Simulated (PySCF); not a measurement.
# Lu2O3: results and run times by method

Lu2O3 has 5 atoms, and is taken here as neutral and with spin multiplicity 1. A run at the TPSSh level (108 basis functions) finished in 8.8 s in PySCF, on 2 threads of an Arm Neoverse V1, building on an earlier run. Every run below took under a minute.

Neighbour distances: Lu–Lu 4.02 Å, Lu–O 1.84 to 2.04 Å. Single points with forces, run with PySCF 2.14.0. Settings: Lu lcecp-1-SVP with ECP60, O def2-SVP (108 functions); density fitting; 14 f electrons in the core, outside the multiplicity; started from an earlier run. Hardware for each run: 2 threads of an Arm Neoverse V1.
- TPSS: 10 s; energy −305.62196 hartree, HOMO–LUMO gap 1.57 eV, dipole 12.47 D
- r²SCAN: 10 s; energy −305.52155 hartree, HOMO–LUMO gap 1.89 eV, dipole 13.02 D
- TPSSh: 8.8 s; energy −305.57342 hartree, HOMO–LUMO gap 2.29 eV, dipole 13.08 D
- ωB97X: 9.4 s; energy −305.51385 hartree, HOMO–LUMO gap 7.19 eV, dipole 14.54 D

No ratio to TPSS is drawn for TPSSh or ωB97X, because of a start from an earlier run.

The TPSSh run was launched with `OMP_NUM_THREADS=2 python run.py`.

Times are wall-clock times, each measured once on a shared host, where other jobs can slow it. Results belong to these settings; their convergence is not shown here.
